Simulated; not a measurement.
# NaSiNHOF at 2 levels of theory: results, times and hardware

NaSiNHOF (SMILES O=[Si]=[NH+][Na-][F]) has 6 atoms, and is taken here as neutral and with spin multiplicity 1. A run at the r²SCAN-D4/def2-SVP level (80 basis functions) finished in 5.1 s, on 1 thread of an Intel Xeon at 2.5 GHz (Skylake/Cascade Lake). Every run below took under ten seconds.

Neighbour distances include: Si–O 1.49 Å, Si–N 1.61 Å, Na–F 1.75 Å, Na–N 2.47 Å. Single points, run with an electronic-structure code. Each one ran with 1 thread of an Intel Xeon at 2.5 GHz (Skylake/Cascade Lake).
- r²SCAN-D4 (def2-SVP, 80 functions; no search from other starts): 5.1 s; energy −681.71241 hartree
- HF (STO-3G, 34 functions): 0.67 s; energy −671.45483 hartree

No cost ratio is given, since the runs differ in settings.

The r²SCAN-D4/def2-SVP run was launched with `dft run input.yaml --threads 1 --pin off --max-ram 2610MiB --events-out events.jsonl --progress --plain --runs-dir runs`.

Times are wall-clock times, each measured once on a host shared with other jobs, which makes it rough. The times of the program are those of a development build of December 2026. Unless noted, its times include a search for a lower state from other starts. The results hold for the settings shown, and need not be converged.
